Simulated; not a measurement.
What PBE and CCSD(T) cost for NaSnH3O

NaSnH3O has 6 atoms, and is taken here as neutral and with spin multiplicity 1. A run at the CCSD(T)/def2-TZVPP level (155 basis functions) took 50 s, on 2 threads of an Arm Neoverse V2.

Neighbour distances include: Na–Sn 2.91 Å, Sn–O 2.14 Å, Na–O 2.10 Å, Sn–H 1.76 Å. Single points, run with an electronic-structure code. Settings: def2-TZVPP (155 functions); core potential. Each one ran with 2 threads of an Arm Neoverse V2.

Method     Energy (hartree)  Correlation energy (hartree)  HOMO–LUMO gap (eV)  Wall time  Notes
PBE-D4     −453.49065        –                             –                   1.9 s
r²SCAN-D4  −453.70619        –                             –                   3.8 s
B3LYP-D4   −453.79080        –                             –                   2.4 s
PBE0-D4    −453.51334        –                             3.68                2.4 s
ωB97M-V    −453.59745        –                             –                   9.0 s
CCSD(T)    −452.66807        −0.78879                      –                   50 s       6 frozen orbitals

On like hardware and at like settings, r²SCAN-D4 took about 2.0 times as long as PBE-D4, ωB97M-V about 4.7 times and CCSD(T) about 26 times.

The CCSD(T) run was launched with:
    dft run in.yaml --threads 2 --pin off --events-out ev --progress --plain --max-ram 4352MiB

Each time is the wall time of a single run on a shared host, where other jobs can slow it. The program was a development build of December 2026, and later builds may differ in speed. Unless noted, its times include a search for a lower state from other starts. Results belong to these settings; their convergence is not shown here.
